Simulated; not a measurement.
# The cost of calculations on C6H6F2

C6H6F2 (SMILES FC1=CC=CC(F)C1) has 14 atoms, and is taken here as neutral and with spin multiplicity 1. A run at the CCSD(T)/def2-SVP level (142 basis functions) took 2.3 min, on 2 threads of an AMD EPYC (Zen 3).

Neighbour distances: C–F 1.34 to 1.40 Å, C–C 1.34 to 1.53 Å, C–H 1.09 to 1.11 Å. Single points, run with an electronic-structure code. Each run used 2 threads of an AMD EPYC (Zen 3).

| Method | Basis | Energy (hartree) | Correlation energy (hartree) | Wall time | Notes |
| --- | --- | --- | --- | --- | --- |
| MP2 | def2-TZVPP (332 functions) | −431.16135 | −1.45060 | 47 s | 8 frozen orbitals |
| CCSD(T) | def2-SVP (142 functions) | −430.45257 | −1.24613 | 2.3 min | 8 frozen orbitals |

No cost ratio is given, since the runs differ in settings.

Another geometry was used too. Neighbour distances: C–F 1.35 to 1.40 Å, C–C 1.33 to 1.53 Å, C–H 1.08 to 1.10 Å. Single point, computed with an electronic-structure code. Settings: def2-SVP (142 functions); no search from other starts. r²SCAN-D4 took 7.5 s on 2 threads of an AMD EPYC (Zen 3). Result: energy −431.34967 hartree, HOMO–LUMO gap 3.84 eV.

The CCSD(T)/def2-SVP run was launched with `dft run input.yaml --threads 2 --pin off --max-ram 5220MiB --events-out events.jsonl --progress --plain --runs-dir runs`.

Times are wall-clock times, each measured once on a host shared with other jobs, which makes it rough. The times of the program are those of a development build of December 2026. Unless noted, its times include a search for a lower state from other starts. Results belong to these settings; their convergence is not shown here.
